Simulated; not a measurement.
# How long does CCSD(T) take for Li2Si?

Li2Si has 3 atoms, and is taken here as neutral and with spin multiplicity 3, which need not be its ground state. A run at the CCSD(T)/def2-TZVPP level (80 basis functions) finished in 0.65 s, on 4 threads of an AMD EPYC 9R45 (Zen 5), building on an earlier run. Every run below took under ten seconds.

Neighbour distances: Li–Si 2.51 Å, Li–Li 2.88 Å. Single points, computed with an electronic-structure code. Settings: unrestricted; no search from other starts; started from an earlier run. Each one ran with 4 threads of an AMD EPYC 9R45 (Zen 5).

| Method | Basis | Energy (hartree) | Correlation energy (hartree) | Wall time | Notes |
| --- | --- | --- | --- | --- | --- |
| PBE-D4 | def2-TZVP (65 functions) | −304.26852 | – | 0.25 s |  |
| r²SCAN-D4 | def2-TZVP (65 functions) | −304.42237 | – | 0.50 s |  |
| HF | def2-TZVP (65 functions) | −303.78775 | – | 0.10 s |  |
| HSE06-D4 | def2-TZVP (65 functions) | −304.29236 | – | 0.30 s |  |
| r²SCAN0-D4 | def2-TZVP (65 functions) | −304.41701 | – | 0.50 s |  |
| r²SCANh-D4 | def2-TZVP (65 functions) | −304.42011 | – | 0.50 s |  |
| B2PLYP | def2-TZVP (65 functions) | −304.31736 | – | 0.35 s | 5 frozen orbitals |
| MP2 | def2-TZVP (65 functions) | −303.93229 | −0.14453 | 0.15 s | 5 frozen orbitals |
| RPA@PBE | def2-TZVP (65 functions) | −304.10034 | −0.34124 | 0.30 s | 5 frozen orbitals |
| CCSD(T) | def2-TZVPP (80 functions) | −303.97745 | −0.18799 | 0.65 s | 5 frozen orbitals |

No ratio to PBE-D4/def2-TZVP is drawn for the higher levels, because of different settings or a start from an earlier run. ⟨S²⟩ of the unrestricted determinant reaches 2.77, against 2.00 for a pure spin state. The T1 diagnostic reaches 0.078, so coupled cluster is less dependable here than usual.

The CCSD(T)/def2-TZVPP run was launched with `dft run in.yaml --threads 4 --pin off --events-out ev --progress --plain --max-ram 3916MiB`.

Each time is the wall time of a single run on a shared host, where other jobs can slow it. The times of the program are those of a development build of December 2026. The results hold for the settings shown, and need not be converged.
